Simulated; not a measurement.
What r²SCAN and CCSD(T) cost for C4H7FSi2

C4H7FSi2 (SMILES F[SiH]1C=CC([SiH3])=C1) has 14 atoms, and is taken here as neutral and with spin multiplicity 1. A run at the CCSD(T)/def2-SVP level (141 basis functions) finished in 39 s, on 2 threads of an Arm Neoverse V2. Every run below took under a minute.

Neighbour distances include: Si–F 1.63 Å, Si–C 1.87 to 1.89 Å, C–C 1.35 to 1.51 Å, Si–H 1.49 Å. Single points, run with an electronic-structure code. Each one ran with 2 threads of an Arm Neoverse V2.

Method   Basis                       Energy (hartree)  Correlation energy (hartree)  Wall time  Notes
MP2      def2-TZVPP (337 functions)  −834.12238        −1.11536                      19 s       15 frozen orbitals
CCSD(T)  def2-SVP (141 functions)    −833.48751        −0.98887                      39 s       15 frozen orbitals

No ratio is drawn from the two times, since the runs differ in settings.

Another geometry was used too. Neighbour distances include: Si–F 1.62 Å, Si–C 1.88 to 1.89 Å, C–C 1.34 to 1.47 Å, Si–H 1.45 to 1.47 Å. Single point, computed with an electronic-structure code. Settings: def2-SVP (141 functions); no search from other starts. r²SCAN-D4 took 3.3 s on 2 threads of an Arm Neoverse V2. Result: energy −834.91350 hartree, HOMO–LUMO gap 3.23 eV.

The CCSD(T)/def2-SVP run was launched with:
    dft run input.yaml --threads 2 --pin off --max-ram 5220MiB --events-out events.jsonl --progress --plain --runs-dir runs

Times are wall-clock times, each measured once on a shared host, where other jobs can slow it. The times of the program are those of a development build of December 2026. Unless noted, its times include a search for a lower state from other starts. The results hold for the settings shown, and need not be converged.
